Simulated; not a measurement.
C6HNO5W: results and run times by method

C6HNO5W has 14 atoms, and is taken here with a charge of −1 and with spin multiplicity 2. A run at the PBE0-D4/def2-TZVP level (418 basis functions) took 27 s, on 6 threads of an Intel Xeon 6975P-C (Granite Rapids). Every run below took under a minute.

Neighbour distances include: W–N 2.16 Å, W–C 2.02 to 2.07 Å, C–O 1.15 to 1.16 Å, C–N 1.16 Å. Single points, computed with an electronic-structure code. Settings: def2-TZVP (418 functions); unrestricted; no search from other starts; core potential. Each run used 6 threads of an Intel Xeon 6975P-C (Granite Rapids).

Method     Energy (hartree)  Wall time  Notes
PBE-D4     −726.99468        16 s       started from an earlier run
r²SCAN-D4  −727.34435        29 s       started from an earlier run
PBE0-D4    −726.88321        27 s

No ratio to PBE-D4 is drawn for r²SCAN-D4 or PBE0-D4, because of different settings or a start from an earlier run. The highest filled level lies above zero in at least one run, where the extra charge is then held only by the finite basis.

The PBE0-D4 run was launched with:
    dft run in.yaml --threads 6 --pin off --events-out ev --progress --plain --max-ram 7833MiB

Each time is the wall time of a single run on a host shared with other jobs, which makes it rough. The times of the program are those of a development build of December 2026. The results hold for the settings shown, and need not be converged.
